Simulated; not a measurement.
# C2H5AlGe: results and run times by method

C2H5AlGe has 9 atoms, and is taken here as neutral and with spin multiplicity 1. A run at the r²SCAN-D4/def2-SVP level (103 basis functions) took 3.3 s, on 2 threads of an Intel Xeon at 2.5 GHz (Skylake/Cascade Lake). Every run below took under ten seconds.

Neighbour distances include: Al–Ge 2.67 Å, Ge–C 2.07 Å, Al–C 2.13 Å, C–C 1.22 Å. Single points, computed with an electronic-structure code. Each run used 2 threads of an Intel Xeon at 2.5 GHz (Skylake/Cascade Lake).
- r²SCAN-D4 (def2-SVP, 103 functions; no search from other starts): 3.3 s; energy −2398.07013 hartree, HOMO–LUMO gap 3.79 eV
- HF (STO-3G, 42 functions): 0.69 s; energy −2368.32825 hartree

No ratio is drawn from the two times, since the runs differ in settings.

The r²SCAN-D4/def2-SVP run was launched with `dft run input.yaml --threads 2 --pin off --max-ram 4350MiB --events-out events.jsonl --progress --plain --runs-dir runs`.

Times are wall-clock times, each measured once on a shared host, where other jobs can slow it. The program was a development build of December 2026, and later builds may differ in speed. Unless noted, its times include a search for a lower state from other starts. The results hold for the settings shown, and need not be converged.
